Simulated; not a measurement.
# The cost of calculations on C4H11NSi

C4H11NSi (SMILES CCN1CC[SiH2]1) has 17 atoms, and is taken here as neutral and with spin multiplicity 1. A run at the r²SCAN-D4/def2-SVP level (143 basis functions) took 2.2 s, on 4 threads of an Arm Neoverse V1.

Neighbour distances include: Si–N 1.72 Å, Si–C 1.91 Å, C–N 1.43 to 1.46 Å, C–C 1.53 Å. Single points, computed with an electronic-structure code. Each run used 4 threads of an Arm Neoverse V1.
- r²SCAN-D4 (def2-SVP, 143 functions; no search from other starts): 2.2 s; energy −502.87046 hartree
- HF (STO-3G, 45 functions): 0.18 s; energy −495.38744 hartree

No cost ratio is given, since the runs differ in settings.

The r²SCAN-D4/def2-SVP run was launched with `dft run input.yaml --threads 4 --pin off --max-ram 7830MiB --events-out events.jsonl --progress --plain --runs-dir runs`.

Times are wall-clock times, each measured once on a shared host, where other jobs can slow it. The times of the program are those of a development build of December 2026. Unless noted, its times include a search for a lower state from other starts. The results hold for the settings shown, and need not be converged.
